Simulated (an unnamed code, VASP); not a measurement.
# How long does HSE06 take for Re?

The system is a crystal of composition Re. A run at the HSE06 level (1 atom, 8×8×8 k mesh) needed 28 min in VASP, with 1 MPI rank on an AMD EPYC 7R43 (Zen 3).

Cell: 1 atom, space group Fm-3m, edges of 2.793 Å, angles of 60°, 15.41 Å³ per atom. Single points, computed with VASP 6.6.1. Settings: no spin polarisation.
- PBE (plane waves to 520 eV with PAW (Re); 8×8×8 shifted mesh; symmetry off): 76 s with 1 MPI rank on an Intel Xeon Platinum 8488C (Sapphire Rapids); no gap, pressure −8.1 GPa
- r²SCAN (plane waves to 660 eV with PAW (Re); 8×8×8 mesh): 27 s with 1 MPI rank on an AMD EPYC 7R43 (Zen 3); no gap, pressure −15.6 GPa
- HSE06 (plane waves to 520 eV with PAW (Re); 8×8×8 mesh): 28 min with 1 MPI rank on an AMD EPYC 7R43 (Zen 3); no gap, pressure −23.5 GPa

No ratio to PBE is drawn for r²SCAN or HSE06, since the runs differ in hardware and settings. The times of r²SCAN and HSE06 include a first step with PBE, which took 5.5 s and 8.5 s.

The starting cell is the same as above. Relaxations of cell and atoms, computed with the unnamed code. Settings: a 12×12×12 k mesh; no spin polarisation. Each one ran with 2 threads of an Arm Neoverse V2.
- PBE (plane waves to 420 eV with PAW): relaxed volume 15.01 Å³/atom, no gap
- r²SCAN (plane waves to 500 eV with PAW): relaxed volume 14.75 Å³/atom, no gap

Each step of the HSE06 run was launched with `mpirun -np 1 vasp_std > vasp.out`.

Each time is the wall time of a single run on a shared host, where other jobs can slow it. The results hold for the settings shown, and need not be converged.
